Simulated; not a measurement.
# Ga32SiAs31 at 2 levels of theory: results, times and hardware

The system is a supercell of composition Ga32SiAs31 with a charge of +1 per cell. A run at the HSE06 level (64 atoms, 1×1×1 shifted k mesh) took 85 s, on one NVIDIA GB200 GPU and 8 threads of an Arm Neoverse V2. Every run below took under five minutes.

Cell: 64 atoms, edges of 11.320 Å, angles of 90°, 22.67 Å³ per atom. Single points with forces, populations and analysis of states, run with an electronic-structure code. Settings: a 1×1×1 shifted k mesh; spin-polarised; symmetry off. Each one ran with one NVIDIA GB200 GPU and 8 threads of an Arm Neoverse V2.
- r²SCAN (plane waves to 500 eV with PAW): 8.9 s; gap 0.10 eV, largest force 0.048 eV/Å, net moment 1.98 μB
- HSE06 (plane waves to 420 eV with PAW): 85 s; largest force 0.134 eV/Å

No ratio is drawn from the two times, since the runs differ in settings. At one k point in this cell, the results of HSE06 may be off.

The HSE06 run was launched with `dft run in.yaml --threads 8 --pin off --max-ram 118750MiB --runs-dir r --events-out ev --progress --plain --backend cuda --devices 0, --max-vram 170GiB`.

Times are wall-clock times, each measured once on a shared host, where other jobs can slow it. Other jobs may have used the GPU too. The times of the program are those of a development build of December 2026. With spin, its times can include a search for a lower state. Gaps lie between the cell's highest filled and lowest empty level on the k mesh. Results belong to these settings; their convergence is not shown here.
